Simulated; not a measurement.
# Timings for BeN2: PBE, CCSD(T) and more

BeN2 has 3 atoms, and is taken here with a charge of +1 and with spin multiplicity 2. A run at the CCSD(T)/def2-QZVPP level (150 basis functions) took 24 s, on 4 threads of an Arm Neoverse V1. Every run below took under a minute.

Neighbour distances: N–N 1.25 Å, Be–N 1.51 to 1.56 Å. Single points, run with an electronic-structure code. Settings: def2-QZVPP (150 functions); unrestricted.

| Method | Energy (hartree) | Correlation energy (hartree) | Wall time | Hardware | Notes |
| --- | --- | --- | --- | --- | --- |
| BLYP | −123.88528 | – | 5.5 s | 1 thread, Arm Neoverse V1 |  |
| PBE | −123.74953 | – | 5.5 s | 1 thread, Arm Neoverse V1 |  |
| B97M-V | −123.89999 | – | 10 s | 1 thread, Arm Neoverse V1 |  |
| r²SCAN | −123.83060 | – | 7.0 s | 1 thread, Arm Neoverse V1 |  |
| HF | −123.21291 | – | 7.5 s | 1 thread, Arm Neoverse V1 |  |
| B3LYP | −123.90008 | – | 4.8 s | 1 thread, Arm Neoverse V1 |  |
| PBE0 | −123.74389 | – | 4.5 s | 1 thread, Arm Neoverse V1 |  |
| ωB97M-V | −123.86497 | – | 11 s | 1 thread, Arm Neoverse V1 |  |
| B2PLYP | −123.81177 | – | 7.5 s | 1 thread, Arm Neoverse V1 | 3 frozen orbitals |
| CCSD(T) | −123.65532 | −0.44240 | 24 s | 4 threads, Arm Neoverse V1 | 3 frozen orbitals |

No ratio to PBE is drawn for the higher levels, because of different hardware or searches for a lower state.

The CCSD(T) run was launched with `dft run in.yaml --threads 4 --pin off --events-out ev --progress --plain --max-ram 9574MiB`.

Each time is the wall time of a single run on a shared host, where other jobs can slow it. The times of the program are those of a development build of December 2026. Unless noted, its times include a search for a lower state from other starts. The results hold for the settings shown, and need not be converged.
